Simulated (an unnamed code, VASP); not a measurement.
# CdSnAs2: results and run times by method

The system is a crystal of composition CdSnAs2. A relaxation of cell and atoms at the r²SCAN+rVV10 level (8 atoms, 6×6×6 k mesh) needed 2.1 min in the unnamed code, on 4 threads of an Intel Xeon at 2.7 GHz.

Starting cell: 8 atoms, space group I4_1/amd, edges of 6.897 Å, angles of 131.8°, 131.8° and 70.5°, 22.30 Å³ per atom. Relaxation of cell and atoms, computed with the unnamed code. Settings: plane waves to 500 eV with PAW; a 6×6×6 k mesh; no spin polarisation. r²SCAN+rVV10 took 2.1 min on 4 threads of an Intel Xeon at 2.7 GHz. Result: relaxed volume 22.48 Å³/atom, no gap.

The cell is the same as at the start above. Single point with forces, stress and fields on a grid, run with VASP 6.6.1. Settings: plane waves to 500 eV with PAW (As, Cd, Sn_d); a 6×6×6 k mesh; no spin polarisation; PBEsol. Result: no gap, pressure 0.2 GPa, largest force 0.008 eV/Å.

The r²SCAN+rVV10 run was launched with `dft run input.yaml --threads 4 --pin off --max-ram 4608MiB --backend cpu --events-out ev --progress --plain --runs-dir out`.

Each time is the wall time of a single run on a shared host, where other jobs can slow it. The unnamed code was a development build of December 2026, and later builds may differ in speed. Results belong to these settings; their convergence is not shown here.
